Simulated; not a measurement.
# C2H7FGe at 3 levels of theory: results, times and hardware

C2H7FGe has 11 atoms, and is taken here as neutral and with spin multiplicity 3, which need not be its ground state. A run at the PBE0-D4/def2-TZVP level (183 basis functions) finished in 12 s, on 4 threads of an Intel Xeon Platinum 8259CL (Cascade Lake). Every run below took under a minute.

Neighbour distances: Ge–F 1.75 Å, Ge–C 1.94 Å, Ge–H 1.54 Å, C–H 1.10 Å. Single points, run with an electronic-structure code. Settings: def2-TZVP (183 functions); unrestricted; no search from other starts. Hardware for each run: 4 threads of an Intel Xeon Platinum 8259CL (Cascade Lake).

| Method | Energy (hartree) | Wall time | Notes |
| --- | --- | --- | --- |
| PBE-D4 | −2256.60830 | 3.3 s | started from an earlier run |
| r²SCAN-D4 | −2257.02349 | 11 s | started from an earlier run |
| PBE0-D4 | −2256.66140 | 12 s |  |

No ratio to PBE-D4 is drawn for r²SCAN-D4 or PBE0-D4, because of different settings or a start from an earlier run.

The PBE0-D4 run was launched with `dft run in.yaml --threads 4 --pin off --events-out ev --progress --plain --max-ram 3916MiB`.

Times are wall-clock times, each measured once on a host shared with other jobs, which makes it rough. The times of the program are those of a development build of December 2026. The results hold for the settings shown, and need not be converged.
